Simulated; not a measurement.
# What wPBEh and ωB97M-V cost for GaBSiH6S

GaBSiH6S has 10 atoms, and is taken here with a charge of −1 and with spin multiplicity 2. A run at the ωB97M-V/cc-pVTZ-DK level (225 basis functions) took 3.1 min, on 2 threads of an AMD EPYC 7R13 (Zen 3).

Neighbour distances include: Ga–S 2.24 Å, Ga–Si 2.41 Å, B–S 1.78 Å, Ga–H 1.57 Å. Single point, run with an electronic-structure code. Settings: cc-pVTZ-DK (225 functions); unrestricted. wPBEh took 17 s on 2 threads of an AMD EPYC 7R13 (Zen 3). Result: energy −2661.30484 hartree.

Another geometry was used too. Neighbour distances include: Ga–S 2.20 Å, Ga–Si 2.32 Å, B–S 1.56 Å, Ga–H 1.58 Å. The geometry need not be a minimum. Single point, computed with an electronic-structure code. Settings: cc-pVTZ-DK (225 functions); unrestricted. ωB97M-V took 3.1 min on 2 threads of an AMD EPYC 7R13 (Zen 3). Result: energy −2661.50205 hartree.

The ωB97M-V run was launched with `dft run in.yaml --threads 2 --pin off --events-out ev --progress --plain --max-ram 32768MiB --backend cpu`.

Each time is the wall time of a single run on a host shared with other jobs, which makes it rough. The program was a development build of December 2026, and later builds may differ in speed. Unless noted, its times include a search for a lower state from other starts. Results belong to these settings; their convergence is not shown here.
